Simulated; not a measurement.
# Timings for SnGeH3F: r²SCAN and PBE0

SnGeH3F (SMILES [F][Sn][GeH3]) has 6 atoms, and is taken here as neutral and with spin multiplicity 3, which need not be its ground state. A run at the PBE0/def2-TZVPD level (177 basis functions) took 7.2 s, on 1 thread of an Intel Xeon 6975P-C (Granite Rapids). Every run below took under ten seconds.

Neighbour distances: Sn–Ge 2.73 Å, Sn–F 1.97 Å, Ge–H 1.55 Å. Single point, run with an electronic-structure code. Settings: def2-TZVPD (177 functions); unrestricted; core potential. PBE0 took 7.2 s on 1 thread of an Intel Xeon 6975P-C (Granite Rapids). Result: energy −2392.62083 hartree.

Another geometry was used too. Neighbour distances: Sn–Ge 2.67 Å, Sn–F 2.04 Å, Ge–H 1.52 to 1.53 Å. Single point, run with an electronic-structure code. Settings: def2-SVP (87 functions); unrestricted; no search from other starts; core potential. r²SCAN-D4 took 2.3 s on 1 thread of an Intel Xeon 6975P-C (Granite Rapids). Result: energy −2392.59159 hartree.

The PBE0/def2-TZVPD run was launched with `dft run input.yaml --threads 1 --pin off --max-ram 2610MiB --events-out events.jsonl --progress --plain --runs-dir runs`.

Each time is the wall time of a single run on a shared host, where other jobs can slow it. The times of the program are those of a development build of December 2026. Unless noted, its times include a search for a lower state from other starts. Results belong to these settings; their convergence is not shown here.
